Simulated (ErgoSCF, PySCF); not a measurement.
Timings for GaHCl: PBE and CAM-B3LYP

GaHCl has 3 atoms, and is taken here with a charge of +1 and with spin multiplicity 1. A run at the CAM-B3LYP/cc-pVQZ level (157 basis functions) needed 2.2 min in PySCF, on 1 thread of an Intel Xeon Platinum 8488C (Sapphire Rapids). Every run below took under five minutes.

Neighbour distances: Ga–Cl 2.17 Å, Ga–H 1.60 Å. Single point, computed with PySCF 2.14.0. Settings: cc-pVQZ (157 functions). CAM-B3LYP took 2.2 min on 1 thread of an Intel Xeon Platinum 8488C (Sapphire Rapids). Result: energy −2385.53902 hartree, HOMO–LUMO gap 6.66 eV.

The geometry is the same as above. Single point, run with ErgoSCF 3.8. Settings: Turbomole-TZVP (68 functions); unrestricted; Cartesian functions. PBE took 18 s on 1 thread of an Arm Neoverse V2. Result: energy −2384.88062 hartree.

The CAM-B3LYP/cc-pVQZ run was launched with:
    OMP_NUM_THREADS=1 python job.py

Each time is the wall time of a single run on a host shared with other jobs, which makes it rough. Results belong to these settings; their convergence is not shown here.
